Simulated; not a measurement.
# How long does CCSD(T) take for BSiHF?

BSiHF has 4 atoms, and is taken here with a charge of +1 and with spin multiplicity 1. A run at the CCSD(T)/def2-TZVPP level (118 basis functions) finished in 21 s, on 1 thread of an AMD EPYC (Zen 3). Every run below took under a minute.

Neighbour distances: B–Si 2.16 Å, B–F 1.30 Å, B–H 1.19 Å. Single points, run with an electronic-structure code. Hardware for each run: 1 thread of an AMD EPYC (Zen 3).

| Method | Basis | Energy (hartree) | Correlation energy (hartree) | HOMO–LUMO gap (eV) | Wall time | Notes |
| --- | --- | --- | --- | --- | --- | --- |
| PBE0 | def2-TZVPD (129 functions) | −414.22564 | – | 2.92 | 6.9 s | also forces |
| CCSD(T) | def2-TZVPP (118 functions) | −413.82248 | −0.44312 | – | 21 s | 7 frozen orbitals |

No ratio is drawn from the two times, since the runs differ in settings.

Another geometry was used too. Neighbour distances: B–Si 2.11 Å, B–F 1.28 Å, B–H 1.18 Å. Single point, run with an electronic-structure code. Settings: def2-SVP (51 functions); no search from other starts. r²SCAN-D4 took 2.3 s on 1 thread of an AMD EPYC (Zen 3). Result: energy −414.13178 hartree, HOMO–LUMO gap 1.15 eV.

The CCSD(T)/def2-TZVPP run was launched with `dft run input.yaml --threads 1 --pin off --max-ram 2610MiB --events-out events.jsonl --progress --plain --runs-dir runs`.

Times are wall-clock times, each measured once on a host shared with other jobs, which makes it rough. The times of the program are those of a development build of December 2026. Unless noted, its times include a search for a lower state from other starts. Results belong to these settings; their convergence is not shown here.
